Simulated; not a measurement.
# What CAM-B3LYP and PBE0 cost for SiPH5OF2

SiPH5OF2 has 10 atoms, and is taken here as neutral and with spin multiplicity 1. A geometry optimisation at the PBE0-D4/def2-SVP level (103 basis functions) took 24 s, on 2 threads of an Intel Xeon 6975P-C (Granite Rapids). Every run below took under a minute.

Neighbour distances at the start include: Si–F 1.60 to 1.61 Å, Si–O 1.63 Å, P–H 1.42 Å, Si–H 1.46 Å. No bond of normal length joins SiH2OF2 and PH3, which come within 1.87 Å. Geometry optimisation, computed with an electronic-structure code. Settings: def2-SVP (103 functions). CAM-B3LYP-D4 took 47 s on 4 threads of an Arm Neoverse V1. Result: energy −908.44552 hartree, dipole 1.27 D.

Neighbour distances at the start include: Si–F 1.60 to 1.61 Å, Si–O 1.63 Å, P–H 1.42 to 1.43 Å, Si–H 1.47 Å. No bond of normal length joins SiH2OF2 and PH3, which come within 2.12 Å. Geometry optimisation, run with an electronic-structure code. Settings: def2-SVP (103 functions). PBE0-D4 took 24 s on 2 threads of an Intel Xeon 6975P-C (Granite Rapids). Result: energy −907.97761 hartree, dipole 1.02 D.

The PBE0-D4 run was launched with `dft run input.yaml --threads 2 --pin off --max-ram 3072MiB --backend cpu --events-out ev --progress --plain --runs-dir out`.

Each time is the wall time of a single run on a host shared with other jobs, which makes it rough. The program was a development build of December 2026, and later builds may differ in speed. Unless noted, its times include a search for a lower state from other starts. Results belong to these settings; their convergence is not shown here.
